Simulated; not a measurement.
How long does HSE06 take for HfSe2?

The system is a crystal of composition HfSe2. A relaxation of cell and atoms at the HSE06 level (3 atoms, 6×6×4 k mesh) finished in 4.4 min, on one NVIDIA H100 GPU and 2 threads of an AMD EPYC 7R13 (Zen 3). Every run below took under five minutes.

Starting cell: 3 atoms, space group P-3m1, edges of 3.766, 3.766 and 6.410 Å, angles of 90°, 90° and 120°, 26.25 Å³ per atom. Relaxations of cell and atoms, computed with an electronic-structure code. Settings: no spin polarisation.

Method  Basis        k mesh   Relaxed volume (Å³/atom)  Gap (eV)  Wall time  Hardware
PBE     PAW, 420 eV  12×12×6  28.61                     0.55      2.3 min    1 thread, Intel Xeon Platinum 8259CL (Cascade Lake)
r²SCAN  PAW, 500 eV  12×12×6  26.49                     0.91      67 s       1 thread, Intel Xeon 6975P-C (Granite Rapids)
HSE06   PAW, 420 eV  6×6×4    28.09                     1.29      4.4 min    1 × NVIDIA H100 + 2 threads, AMD EPYC 7R13 (Zen 3)
PBE0    PAW, 420 eV  6×6×4    28.08                     1.94      4.8 min    1 × NVIDIA H100 + 2 threads, AMD EPYC 7R13 (Zen 3)

No ratio to PBE is drawn for r²SCAN, HSE06 or PBE0, since the runs differ in hardware and settings.

The r²SCAN run was launched with:
    dft run input.yaml --threads 1 --pin off --max-ram 2560MiB --backend cpu --events-out ev --progress --plain --runs-dir out

Each time is the wall time of a single run on a shared host, where other jobs can slow it. Other jobs may have used the GPU too. The times of the program are those of a development build of December 2026. Gaps are read on the k mesh, which can miss the band edges. Results belong to these settings; their convergence is not shown here.
